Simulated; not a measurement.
# C2H6FNSSi at 8 levels of theory: results, times and hardware

C2H6FNSSi (SMILES F[SiH]1CN1CS) has 12 atoms, and is taken here as neutral and with spin multiplicity 1. A run at the CCSD(T)/def2-TZVPP level (292 basis functions) needed 8.0 s, on one NVIDIA H100 GPU and 2 threads of an AMD EPYC 7R13 (Zen 3).

Neighbour distances include: Si–F 1.59 Å, C–S 1.84 Å, Si–N 1.68 Å, Si–C 1.82 Å. Single points, run with an electronic-structure code. Each run used one NVIDIA H100 GPU and 2 threads of an AMD EPYC 7R13 (Zen 3).

| Method | Basis | Energy (hartree) | Correlation energy (hartree) | HOMO–LUMO gap (eV) | Dipole (D) | Wall time | Notes |
| --- | --- | --- | --- | --- | --- | --- | --- |
| PBE-D4 | def2-TZVPP (292 functions) | −921.67505 | – | 5.08 | 0.91 | 3.0 s | also forces |
| r²SCAN-D4 | def2-TZVPP (292 functions) | −922.08269 | – | 5.66 | 0.93 | 3.2 s | also forces |
| B3LYP-D4 | def2-TZVPP (292 functions) | −922.30887 | – | 6.73 | 0.90 | 3.7 s | also forces |
| PBE0-D4 | def2-TZVPP (292 functions) | −921.74597 | – | 7.24 | – | 2.7 s |  |
| ωB97X-V | def2-TZVPP (292 functions) | −922.07279 | – | 11.56 | – | 4.8 s |  |
| B2PLYP | def2-TZVPP (292 functions) | −921.83570 | – | – | – | 5.0 s | 14 frozen orbitals |
| MP2 | def2-QZVPP (548 functions) | −920.92946 | −1.17319 | – | – | 6.0 s | 14 frozen orbitals |
| CCSD(T) | def2-TZVPP (292 functions) | −920.90379 | −1.17931 | – | – | 8.0 s | 14 frozen orbitals |

No ratio to PBE-D4/def2-TZVPP is drawn for the higher levels, because of different settings or a GPU on a shared host.

The CCSD(T)/def2-TZVPP run was launched with `dft run in.yaml --threads 2 --pin off --events-out ev --progress --plain --max-ram 22528MiB --backend cuda --devices 0, --max-vram 18GiB`.

Each time is the wall time of a single run on a host shared with other jobs, which makes it rough. Other jobs may have used the GPU too. The program was a development build of December 2026, and later builds may differ in speed. Unless noted, its times include a search for a lower state from other starts. The results hold for the settings shown, and need not be converged.
